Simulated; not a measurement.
The cost of calculations on MoO5

MoO5 has 6 atoms, and is taken here with a charge of −1 and with spin multiplicity 2. A run at the PBE0-D4/def2-SVPD level (149 basis functions) took 4.5 s, on 4 threads of an Intel Xeon Platinum 8259CL (Cascade Lake).

Neighbour distances: Mo–O 1.72 to 2.24 Å, O–O 1.32 Å. Single points, computed with an electronic-structure code. Settings: unrestricted; core potential. Hardware for each run: 4 threads of an Intel Xeon Platinum 8259CL (Cascade Lake).

Method     Basis                      Energy (hartree)  Wall time  Notes
LDA        def2-TZVPPD                −441.92434        6.8 s
PBE-D4     def2-TZVPPD                −444.34073        11 s
r²SCAN-D4  def2-TZVPPD                −444.52749        14 s
B3LYP-D4   def2-TZVPPD                −444.67043        18 s
PBE0-D4    def2-SVPD (149 functions)  −443.76863        4.5 s
ωB97M-V    def2-TZVPPD                −444.43827        56 s
B2PLYP     def2-TZVPPD                −444.34706        24 s       5 frozen orbitals

No ratio to PBE-D4/def2-TZVPPD is drawn for the higher levels, because of different settings or searches for a lower state.

The PBE0-D4/def2-SVPD run was launched with:
    dft run input.yaml --threads 4 --pin off --max-ram 10240MiB --backend cpu --events-out ev --progress --plain --runs-dir out

Each time is the wall time of a single run on a shared host, where other jobs can slow it. The program was a development build of December 2026, and later builds may differ in speed. Unless noted, its times include a search for a lower state from other starts. Results belong to these settings; their convergence is not shown here.
